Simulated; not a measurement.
# C6H14S at 11 levels of theory: results, times and hardware

C6H14S (SMILES CCSC(C)(C)C) has 21 atoms, and is taken here as neutral and with spin multiplicity 1. A run at the CCSD(T)/def2-TZVPP level (424 basis functions) took 16 s, on one NVIDIA H100 GPU and 2 threads of an AMD EPYC 7R13 (Zen 3). Every run below took under a minute.

Neighbour distances: C–S 1.81 to 1.83 Å, C–C 1.52 Å, C–H 1.09 to 1.10 Å. Single points, computed with an electronic-structure code. Each run used one NVIDIA H100 GPU and 2 threads of an AMD EPYC 7R13 (Zen 3).

| Method | Basis | Energy (hartree) | Correlation energy (hartree) | HOMO–LUMO gap (eV) | Dipole (D) | Wall time | Notes |
| --- | --- | --- | --- | --- | --- | --- | --- |
| LDA | def2-TZVPP (424 functions) | −631.73572 | – | 4.84 | – | 2.1 s |  |
| BLYP-D4 | def2-TZVPP (424 functions) | −635.24958 | – | 4.88 | – | 2.0 s |  |
| B97M-V | def2-TZVPP (424 functions) | −635.27872 | – | 5.49 | – | 3.0 s |  |
| r²SCAN-D4 | def2-TZVPP (424 functions) | −635.19529 | – | 5.55 | 1.57 | 2.9 s | also forces |
| HSE06-D4 | def2-TZVPP (424 functions) | −634.92594 | – | 6.29 | – | 2.5 s |  |
| PBE0-D4 | def2-TZVPP (424 functions) | −634.95000 | – | 7.07 | – | 2.0 s |  |
| r²SCANh-D4 | def2-TZVPP (424 functions) | −635.18699 | – | 6.34 | – | 2.5 s |  |
| B2PLYP | def2-TZVPP (424 functions) | −635.00691 | – | – | – | 3.0 s | 11 frozen orbitals |
| MP2 | def2-QZVPP (832 functions) | −634.34220 | −1.32858 | – | – | 11 s | 11 frozen orbitals |
| RPA@PBE | def2-TZVPP (424 functions) | −635.02190 | −2.10136 | – | – | 3.8 s | 11 frozen orbitals |
| CCSD(T) | def2-TZVPP (424 functions) | −634.37205 | −1.38089 | – | – | 16 s | 11 frozen orbitals |

No ratio to LDA/def2-TZVPP is drawn for the higher levels, because of different settings or a GPU on a shared host.

The CCSD(T)/def2-TZVPP run was launched with `dft run in.yaml --threads 2 --pin off --events-out ev --progress --plain --max-ram 22528MiB --backend cuda --devices 0, --max-vram 18GiB`.

Times are wall-clock times, each measured once on a host shared with other jobs, which makes it rough. Other jobs may have used the GPU too. The times of the program are those of a development build of December 2026. Unless noted, its times include a search for a lower state from other starts. The results hold for the settings shown, and need not be converged.
